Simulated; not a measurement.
How long does r²SCAN take for InAl7As8?

The system is a periodic cell of composition InAl7As8. A run at the r²SCAN level (64 atoms, 1×1×1 shifted k mesh) finished in 9.2 s, on one NVIDIA H100 GPU and 4 threads of an AMD EPYC 7R13 (Zen 3). Every run below took under a minute.

Cell: 64 atoms, edges of 11.447 Å, angles of 90°, 23.44 Å³ per atom. Single point with forces, populations and analysis of states, run with an electronic-structure code. Settings: plane waves to 500 eV with PAW; a 1×1×1 shifted k mesh; no spin polarisation; symmetry off. r²SCAN took 9.2 s on one NVIDIA H100 GPU and 4 threads of an AMD EPYC 7R13 (Zen 3). Result: gap 2.35 eV, largest force 0.059 eV/Å.

Starting cell: 64 atoms, edges of 11.447 Å, angles of 90°, 23.44 Å³ per atom. Its atoms' positions may differ from those above. Relaxation of the atoms and part of the cell, computed with an electronic-structure code. Further output: populations. Settings: plane waves to 420 eV with PAW; a 1×1×1 shifted k mesh; no spin polarisation; symmetry off. PBEsol took 9.9 s on one NVIDIA H100 GPU and 4 threads of an AMD EPYC 7R13 (Zen 3). Result: relaxed volume 23.44 Å³/atom, gap 1.88 eV.

The r²SCAN run was launched with:
    dft run in.yaml --threads 4 --pin off --max-ram 42750MiB --runs-dir r --events-out ev --progress --plain --backend cuda --devices 0, --max-vram 37GiB

Times are wall-clock times, each measured once on a shared host, where other jobs can slow it. Other jobs may have used the GPU too. The times of the program are those of a development build of December 2026. Gaps are read on the k mesh, which can miss the band edges. Results belong to these settings; their convergence is not shown here.
